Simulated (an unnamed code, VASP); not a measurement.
# Cs2PdHgBr6 at 2 levels of theory: results, times and hardware

The system is a crystal of composition Cs2PdHgBr6. A run at the r²SCAN level (10 atoms, 3×3×3 k mesh) finished in 53 s in the unnamed code, on 1 thread of an Arm Neoverse N1.

Cell: 10 atoms, space group I4/mmm, edges of 7.729, 7.729 and 7.864 Å, angles of 60.6°, 60.6° and 90°, 33.78 Å³ per atom. Single point with forces and stress, computed with the unnamed code. Settings: plane waves to 500 eV with PAW; a 3×3×3 k mesh; no spin polarisation. r²SCAN took 53 s on 1 thread of an Arm Neoverse N1. Result: gap 1.92 eV, pressure 2.5 GPa, largest force 0.979 eV/Å.

The forces show that the atoms are well away from equilibrium.

Another cell: 10 atoms, space group I4/mmm, edges of 7.699, 7.699 and 7.833 Å, angles of 60.6°, 60.6° and 90°, 33.38 Å³ per atom. Single point with forces and stress, run with VASP 6.6.1. Settings: plane waves to 520 eV with PAW (Br, Cs_sv, Hg, Pd); a 5×5×5 k mesh; no spin polarisation; PBE with 1 MPI rank on an Intel Xeon Platinum 8488C (Sapphire Rapids). Result: gap 1.66 eV, pressure 4.0 GPa, largest force 1.386 eV/Å.

The forces show that the atoms are well away from equilibrium.

The r²SCAN run was launched with `dft run input.yaml --threads 1 --pin off --max-ram 2560MiB --backend cpu --events-out ev --progress --plain --runs-dir out`.

Each time is the wall time of a single run on a shared host, where other jobs can slow it. The times of the unnamed code are those of a development build of December 2026. Gaps are read on the k mesh, which can miss the band edges. Results belong to these settings; their convergence is not shown here.
